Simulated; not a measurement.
# How long does CCSD(T) take for CH10AlNOSi2?

CH10AlNOSi2 has 16 atoms, and is taken here as neutral and with spin multiplicity 1. A run at the CCSD(T)/def2-TZVPP level (359 basis functions) took 7.0 s, on one NVIDIA H100 GPU and 4 threads of an AMD EPYC 7R13 (Zen 3). Every run below took under ten seconds.

Neighbour distances include: Al–O 1.69 Å, Si–N 1.73 Å, Al–N 1.80 Å, Al–C 1.94 Å. The geometry need not be a minimum. Single points, run with an electronic-structure code. Each run used one NVIDIA H100 GPU and 4 threads of an AMD EPYC 7R13 (Zen 3).

| Method | Basis | Energy (hartree) | Correlation energy (hartree) | HOMO–LUMO gap (eV) | Wall time | Notes |
| --- | --- | --- | --- | --- | --- | --- |
| LDA | def2-TZVPP (359 functions) | −990.96563 | – | – | 2.1 s |  |
| PBE-D4 | def2-TZVPP (359 functions) | −995.11402 | – | – | 1.8 s |  |
| B97M-V | def2-TZVPP (359 functions) | −995.52773 | – | – | 2.7 s |  |
| r²SCAN-D4 | def2-TZVPP (359 functions) | −995.59389 | – | – | 2.2 s |  |
| B3LYP-D4 | def2-TZVPP (359 functions) | −995.86265 | – | – | 1.9 s |  |
| PBE0-D4 | def2-TZVPP (359 functions) | −995.21258 | – | 7.28 | 1.8 s |  |
| ωB97M-V | def2-TZVPP (359 functions) | −995.62710 | – | – | 5.0 s |  |
| B2PLYP | def2-TZVPP (359 functions) | −995.27416 | – | – | 3.0 s | 18 frozen orbitals |
| MP2 | def2-QZVPP (681 functions) | −994.11733 | −1.03279 | – | 4.7 s | 18 frozen orbitals |
| RPA@PBE | def2-TZVPP (359 functions) | −994.62129 | −1.65218 | – | 6.5 s | 18 frozen orbitals |
| CCSD(T) | def2-TZVPP (359 functions) | −994.11326 | −1.06338 | – | 7.0 s | 18 frozen orbitals |

No ratio to PBE-D4/def2-TZVPP is drawn for the higher levels, because of different settings or a GPU on a shared host.

The CCSD(T)/def2-TZVPP run was launched with `dft run in.yaml --threads 4 --pin off --events-out ev --progress --plain --max-ram 46080MiB --backend cuda --devices 0, --max-vram 37GiB`.

Each time is the wall time of a single run on a host shared with other jobs, which makes it rough. Other jobs may have used the GPU too. The times of the program are those of a development build of December 2026. Unless noted, its times include a search for a lower state from other starts. Results belong to these settings; their convergence is not shown here.
